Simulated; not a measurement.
NbMo17HS36: results and run times by method

The system is a supercell of composition NbMo17HS36. A run at the HSE06 level (55 atoms, 1×1×1 shifted k mesh) took 24 s, on one NVIDIA H100 GPU and 2 threads of an AMD EPYC 7R13 (Zen 3), building on an earlier run. Every run below took under a minute.

Cell: 55 atoms, edges of 9.367, 9.367 and 12.083 Å, angles of 90°, 90° and 120°, 16.69 Å³ per atom. Single points with forces, computed with an electronic-structure code. Settings: a 1×1×1 shifted k mesh; no spin polarisation. Each run used one NVIDIA H100 GPU and 2 threads of an AMD EPYC 7R13 (Zen 3).

Method  Basis                         Gap (eV)  Largest force (eV/Å)  Wall time  Notes
PBE     PAW (an earlier set), 550 eV  1.52      0.035                 4.1 s
r²SCAN  PAW (an earlier set), 500 eV  1.66      0.345                 3.8 s
HSE06   PAW (an earlier set), 420 eV  –         0.585                 24 s       started from an earlier run; also populations and analysis of states

No ratio to PBE is drawn for r²SCAN or HSE06, since the runs differ in settings. At one k point in this cell, the results of HSE06 may be off.

Times are wall-clock times, each measured once on a shared host, where other jobs can slow it. Other jobs may have used the GPU too. The times of the program are those of a development build of December 2026. Gaps lie between the cell's highest filled and lowest empty level on the k mesh. The 1×1×1 mesh is coarse, and a denser one would cost more. The results hold for the settings shown, and need not be converged.
